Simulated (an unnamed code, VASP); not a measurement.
# CuSbF6 at 2 levels of theory: results, times and hardware

The system is a periodic cell of composition CuSbF6. A relaxation of cell and atoms at the r²SCAN+rVV10 level (8 atoms, 6×6×4 k mesh) took 2.2 min in the unnamed code, on 4 threads of an Arm Neoverse V1.

Starting cell: 8 atoms, edges of 4.108, 4.108 and 7.993 Å, angles of 90°, 90° and 89.9°, 16.86 Å³ per atom. Relaxation of cell and atoms, run with the unnamed code. Settings: plane waves to 500 eV with PAW; a 6×6×4 k mesh; no spin polarisation. r²SCAN+rVV10 took 2.2 min on 4 threads of an Arm Neoverse V1. Result: relaxed volume 16.65 Å³/atom, no gap.

The cell is the same as at the start above. Single point with forces and stress, run with VASP 6.6.1. Settings: plane waves to 600 eV with PAW (Cu, F, Sb); a 6×6×4 k mesh; no spin polarisation; PBEsol. Result: no gap, pressure −0.4 GPa, largest force 0.087 eV/Å.

The r²SCAN+rVV10 run was launched with `dft run input.yaml --threads 4 --pin off --max-ram 4608MiB --backend cpu --events-out ev --progress --plain --runs-dir out`.

Times are wall-clock times, each measured once on a shared host, where other jobs can slow it. The unnamed code was a development build of December 2026, and later builds may differ in speed. The results hold for the settings shown, and need not be converged.
